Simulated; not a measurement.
# How long does B3LYP take for Ga5F?

Ga5F has 6 atoms, and is taken here with a charge of −1 and with spin multiplicity 2. A run at the B3LYP-D4/def2-SVP level (174 basis functions) finished in 16 s, on 4 threads of an Arm Neoverse V2, building on an earlier run. Every run below took under a minute.

Neighbour distances: Ga–Ga 2.49 to 2.83 Å, Ga–F 1.95 to 2.20 Å. Single points, computed with an electronic-structure code. Settings: def2-SVP (174 functions); unrestricted; no search from other starts. Each run used 4 threads of an Arm Neoverse V2.
- PBE-D4 (started from an earlier run): 9.0 s; energy −9721.44956 hartree
- B3LYP-D4 (started from an earlier run): 16 s; energy −9723.22199 hartree
- PBE0-D4: 23 s; energy −9721.61292 hartree

No ratio to PBE-D4 is drawn for B3LYP-D4 or PBE0-D4, because of different settings or a start from an earlier run. The highest filled level lies above zero in at least one run, where the extra charge is then held only by the finite basis.

The B3LYP-D4 run was launched with `dft run in.yaml --threads 4 --pin off --events-out ev --progress --plain --max-ram 4787MiB`.

Times are wall-clock times, each measured once on a shared host, where other jobs can slow it. The times of the program are those of a development build of December 2026. Results belong to these settings; their convergence is not shown here.
